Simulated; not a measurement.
# C2H2FGaS: results and run times by method

C2H2FGaS (SMILES C#C[S][GaH][F]) has 7 atoms, and is taken here as neutral and with spin multiplicity 1. A run at the CCSD(T)/def2-TZVPP level (211 basis functions) needed 1.7 min, on 4 threads of an Arm Neoverse V1.

Neighbour distances include: Ga–S 2.21 Å, Ga–F 1.74 Å, C–S 1.68 Å, C–C 1.20 Å. Single points, run with an electronic-structure code. Each one ran with 4 threads of an Arm Neoverse V1.

| Method | Basis | Energy (hartree) | Correlation energy (hartree) | HOMO–LUMO gap (eV) | Dipole (D) | Wall time | Notes |
| --- | --- | --- | --- | --- | --- | --- | --- |
| LDA | def2-TZVPP (211 functions) | −2494.64362 | – | 3.72 | – | 1.1 s |  |
| BLYP-D4 | def2-TZVPP (211 functions) | −2500.44055 | – | 3.71 | – | 2.0 s |  |
| B97M-V | def2-TZVPP (211 functions) | −2499.88453 | – | 4.13 | – | 7.0 s |  |
| r²SCAN-D4 | def2-TZVPP (211 functions) | −2500.26491 | – | 4.27 | 1.36 | 4.4 s | also forces |
| HSE06-D4 | def2-TZVPP (211 functions) | −2499.79155 | – | 4.92 | – | 3.1 s |  |
| PBE0-D4 | def2-TZVPP (211 functions) | −2499.80776 | – | 5.68 | – | 2.9 s |  |
| ωB97X-V | def2-TZVPP (211 functions) | −2500.08872 | – | 9.83 | – | 7.5 s |  |
| PBE-QIDH | def2-TZVPP (211 functions) | −2499.35506 | – | – | – | 5.5 s | 17 frozen orbitals |
| MP2 | def2-QZVPP (390 functions) | −2498.51597 | −1.24973 | – | – | 16 s | 17 frozen orbitals |
| RPA@PBE | def2-TZVPP (211 functions) | −2498.59448 | −1.46700 | – | – | 4.3 s | 17 frozen orbitals |
| CCSD(T) | def2-TZVPP (211 functions) | −2498.20854 | −1.00172 | – | – | 1.7 min | 17 frozen orbitals |

With matching settings and hardware, PBE-QIDH/def2-TZVPP took about 4.8 times as long as LDA/def2-TZVPP, RPA@PBE/def2-TZVPP about 3.7 times and CCSD(T)/def2-TZVPP about 88 times. No ratio to LDA/def2-TZVPP is drawn for r²SCAN-D4/def2-TZVPP or MP2/def2-QZVPP, since the runs differ in settings.

The CCSD(T)/def2-TZVPP run was launched with `dft run in.yaml --threads 4 --pin off --events-out ev --progress --plain --max-ram 10444MiB`.

Times are wall-clock times, each measured once on a shared host, where other jobs can slow it. The program was a development build of December 2026, and later builds may differ in speed. Unless noted, its times include a search for a lower state from other starts. The results hold for the settings shown, and need not be converged.
